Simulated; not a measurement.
# What PBE and PBE0 cost for C24H20

C24H20 has 44 atoms, and is taken here with a charge of +1 and with spin multiplicity 2. A run at the PBE0-D4/def2-TZVP level (864 basis functions) finished in 12 s, on one NVIDIA H100 GPU and 2 threads of an AMD EPYC 7R13 (Zen 3).

Neighbour distances: C–C 1.35 to 1.47 Å, C–H 1.10 to 1.11 Å. Single points, computed with an electronic-structure code. Settings: def2-TZVP (864 functions); unrestricted; no search from other starts; density fitting. Each one ran with one NVIDIA H100 GPU and 2 threads of an AMD EPYC 7R13 (Zen 3).

| Method | Energy (hartree) | Wall time | Notes |
| --- | --- | --- | --- |
| PBE-D4 | −925.49688 | 7.0 s | started from an earlier run |
| CAM-B3LYP-D4 | −926.13464 | 11 s | started from an earlier run |
| PBE0-D4 | −925.56380 | 12 s |  |

No ratio to PBE-D4 is drawn for CAM-B3LYP-D4 or PBE0-D4, because of different settings or a start from an earlier run.

The PBE0-D4 run was launched with `dft run in.yaml --threads 2 --pin off --events-out ev --progress --plain --max-ram 22528MiB --backend cuda --devices 0, --max-vram 18GiB`.

Times are wall-clock times, each measured once on a shared host, where other jobs can slow it. Other jobs may have used the GPU too. The program was a development build of December 2026, and later builds may differ in speed. Results belong to these settings; their convergence is not shown here.
